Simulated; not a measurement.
Timings for AlSi13PH24: PBE, RPA@PBE and more

AlSi13PH24 has 39 atoms, and is taken here as neutral and with spin multiplicity 1. A run at the RPA@PBE/def2-SVP level (390 basis functions) finished in 5.5 s, on one NVIDIA H100 GPU and 2 threads of an AMD EPYC 7R13 (Zen 3), building on an earlier run. Every run below took under ten seconds.

Neighbour distances include: Si–P 2.30 to 2.31 Å, Si–Si 2.35 to 2.36 Å, Al–Si 2.45 to 2.48 Å, P–H 1.43 Å. Single points, run with an electronic-structure code. Settings: no search from other starts. Each run used one NVIDIA H100 GPU and 2 threads of an AMD EPYC 7R13 (Zen 3).

Method     Basis                      Energy (hartree)  Correlation energy (hartree)  HOMO–LUMO gap (eV)  Wall time  Notes
PBE-D4     def2-SVP (390 functions)   −4358.16590       –                             3.08                3.9 s      started from an earlier run
r²SCAN-D4  def2-TZVP (699 functions)  −4361.48846       –                             3.29                5.5 s      density fitting; started from an earlier run
HF         STO-3G (159 functions)     −4303.01187       –                             12.91               2.2 s
PBE0-D4    def2-SVP (390 functions)   −4358.61728       –                             4.72                3.9 s      started from an earlier run
MP2        def2-SVP (390 functions)   −4352.91184       −1.47425                      –                   3.2 s      75 frozen orbitals; started from an earlier run
RPA@PBE    def2-SVP (390 functions)   −4354.10572       −2.84372                      –                   5.5 s      75 frozen orbitals; started from an earlier run

No ratio to PBE-D4/def2-SVP is drawn for the higher levels, because of different settings or a start from an earlier run.

The RPA@PBE/def2-SVP run was launched with:
    dft run in.yaml --threads 2 --pin off --events-out ev --progress --plain --max-ram 22528MiB --backend cuda --devices 0, --max-vram 18GiB

Each time is the wall time of a single run on a host shared with other jobs, which makes it rough. Other jobs may have used the GPU too. The times of the program are those of a development build of December 2026. Results belong to these settings; their convergence is not shown here.
